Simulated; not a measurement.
# The cost of calculations on Ga15N16H2

The system is a supercell of composition Ga15N16H2 with a charge of +1 per cell. A run at the HSE06 level (33 atoms, 1×1×1 shifted k mesh) finished in 42 s, on 8 threads of an Arm Neoverse V2, building on an earlier run.

Cell: 33 atoms, edges of 6.437, 6.437 and 10.487 Å, angles of 90°, 90° and 120°, 11.40 Å³ per atom. Single points with forces, run with an electronic-structure code. Settings: a 1×1×1 shifted k mesh; no spin polarisation. Each one ran with 8 threads of an Arm Neoverse V2.

| Method | Basis | Gap (eV) | Largest force (eV/Å) | Wall time | Notes |
| --- | --- | --- | --- | --- | --- |
| LDA | PAW (an earlier set), 420 eV | 0.40 | 0.572 | 2.9 s |  |
| PBE | PAW (an earlier set), 550 eV | 0.40 | 0.021 | 4.8 s |  |
| r²SCAN | PAW (an earlier set), 500 eV | 0.44 | 0.329 | 5.6 s |  |
| HSE06 | PAW (an earlier set), 420 eV | 0.86 | 0.410 | 42 s | started from an earlier run; also populations and analysis of states |

No ratio to PBE is drawn for r²SCAN or HSE06, since the runs differ in settings. The gap is 0.46 eV wider with HSE06 than with LDA. At one k point in this cell, the results of HSE06 may be off.

The HSE06 run was launched with `dft run input.yaml --threads 8 --pin off --max-ram 19783MiB --backend cpu --events-out ev --progress --plain --runs-dir out`.

Times are wall-clock times, each measured once on a host shared with other jobs, which makes it rough. The program was a development build of December 2026, and later builds may differ in speed. Gaps lie between the cell's highest filled and lowest empty level on the k mesh. The 1×1×1 mesh is coarse, and a denser one would cost more. The results hold for the settings shown, and need not be converged.
